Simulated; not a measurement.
# What PBE and CCSD(T) cost for CrO3

CrO3 has 4 atoms, and is taken here with a charge of +1 and with spin multiplicity 4, which need not be its ground state. A run at the CCSD(T)/def2-TZVPP level (157 basis functions) needed 6.6 min, on 2 threads of an Arm Neoverse V1, building on an earlier run.

Neighbour distances: Cr–O 1.53 to 1.92 Å, O–O 1.30 Å. Single points, computed with an electronic-structure code. Settings: unrestricted; no search from other starts; started from an earlier run. Each run used 2 threads of an Arm Neoverse V1.

| Method | Basis | Energy (hartree) | Correlation energy (hartree) | Wall time | Notes |
| --- | --- | --- | --- | --- | --- |
| PBE-D4 | def2-TZVP (138 functions) | −1269.42438 | – | 4.2 s |  |
| r²SCAN-D4 | def2-TZVP (138 functions) | −1269.72331 | – | 11 s |  |
| HF | def2-TZVP (138 functions) | −1267.53369 | – | 9.1 s |  |
| B3LYP-D4 | def2-TZVP (138 functions) | −1269.84764 | – | 7.5 s |  |
| CAM-B3LYP-D4 | def2-TZVP (138 functions) | −1269.79297 | – | 9.6 s |  |
| PBE0-D4 | def2-TZVP (138 functions) | −1269.37348 | – | 7.5 s |  |
| MP2 | def2-TZVP (138 functions) | −1268.57242 | −1.03873 | 7.5 s | 8 frozen orbitals |
| RPA@PBE | def2-TZVP (138 functions) | −1269.10735 | −1.74462 | 8.5 s | 8 frozen orbitals |
| CCSD(T) | def2-TZVPP (157 functions) | −1268.77916 | −1.23978 | 6.6 min | 8 frozen orbitals |

No ratio to PBE-D4/def2-TZVP is drawn for the higher levels, because of different settings or a start from an earlier run. ⟨S²⟩ of the unrestricted determinant reaches 4.69, against 3.75 for a pure spin state. The T1 diagnostic reaches 0.083, so coupled cluster is less dependable here than usual.

The CCSD(T)/def2-TZVPP run was launched with `dft run in.yaml --threads 2 --pin off --events-out ev --progress --plain --max-ram 4352MiB`.

Times are wall-clock times, each measured once on a host shared with other jobs, which makes it rough. The times of the program are those of a development build of December 2026. The results hold for the settings shown, and need not be converged.
